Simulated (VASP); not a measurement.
# What PBEsol and r²SCAN cost for Sr3Al2Si2

The system is a disordered cell of composition Sr3Al2Si2. A run at the r²SCAN level (7 atoms, 3×3×4 shifted k mesh) took 2.5 min in VASP, with 1 MPI rank on an Intel Xeon Platinum 8488C (Sapphire Rapids). Every run below took under five minutes.

Cell: 7 atoms, edges of 6.450, 6.389 and 5.312 Å, angles of 94.3°, 85.8° and 103.3°, 30.30 Å³ per atom. Single point with forces, stress and fields on a grid, computed with VASP 6.6.1. Settings: plane waves to 400 eV with PAW (Al, Si, Sr_sv); a 3×3×3 k mesh; no spin polarisation. PBEsol took 61 s with 1 MPI rank on an AMD EPYC 7R13 (Zen 3). Result: no gap, pressure −0.2 GPa, largest force 1.676 eV/Å.

The forces show that the atoms are well away from equilibrium. A busy host probably lengthened the run of PBEsol.

Another structure of this composition: 7 atoms, edges of 6.705, 5.912 and 5.164 Å, angles of 76.7°, 87.2° and 93.1°, 28.36 Å³ per atom. Single point with forces and stress, run with VASP 6.6.1. Settings: plane waves to 440 eV with PAW (Al, Si, Sr_sv); a 3×3×4 shifted k mesh; no spin polarisation. r²SCAN took 2.5 min with 1 MPI rank on an Intel Xeon Platinum 8488C (Sapphire Rapids). Result: no gap, pressure 0.8 GPa, largest force 1.110 eV/Å.

The forces show that the atoms are well away from equilibrium. The time of r²SCAN includes a first step with PBE, which took 43 s.

Each step of the r²SCAN run was launched with `mpirun -np 1 vasp_std > vasp.out`.

Times are wall-clock times, each measured once on a shared host, where other jobs can slow it. Results belong to these settings; their convergence is not shown here.
